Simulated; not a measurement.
# C3H7NO2Si: results and run times by method

C3H7NO2Si (SMILES CN[SiH]1OC=CO1) has 14 atoms, and is taken here as neutral and with spin multiplicity 1. A run at the CCSD(T)/def2-SVP level (137 basis functions) took 17 s, on 4 threads of an Arm Neoverse V2.

Neighbour distances include: Si–O 1.72 Å, Si–N 1.71 Å, C–O 1.38 Å, C–N 1.45 Å. Single points, computed with an electronic-structure code. Hardware for each run: 4 threads of an Arm Neoverse V2.
- MP2 (def2-TZVPP, 326 functions; 11 frozen orbitals): 6.3 s; energy −612.28799 hartree, correlation energy −1.28038 hartree
- CCSD(T) (def2-SVP, 137 functions; 11 frozen orbitals): 17 s; energy −611.62516 hartree, correlation energy −1.11082 hartree

No ratio is drawn from the two times, since the runs differ in settings.

Another geometry was used too. Neighbour distances include: Si–O 1.66 Å, Si–N 1.70 Å, C–O 1.36 Å, C–N 1.44 Å. Single point, run with an electronic-structure code. Settings: def2-SVP (137 functions); no search from other starts. r²SCAN-D4 took 1.4 s on 4 threads of an Arm Neoverse V2. Result: energy −612.75135 hartree.

The CCSD(T)/def2-SVP run was launched with `dft run input.yaml --threads 4 --pin off --max-ram 7830MiB --events-out events.jsonl --progress --plain --runs-dir runs`.

Each time is the wall time of a single run on a shared host, where other jobs can slow it. The times of the program are those of a development build of December 2026. Unless noted, its times include a search for a lower state from other starts. The results hold for the settings shown, and need not be converged.
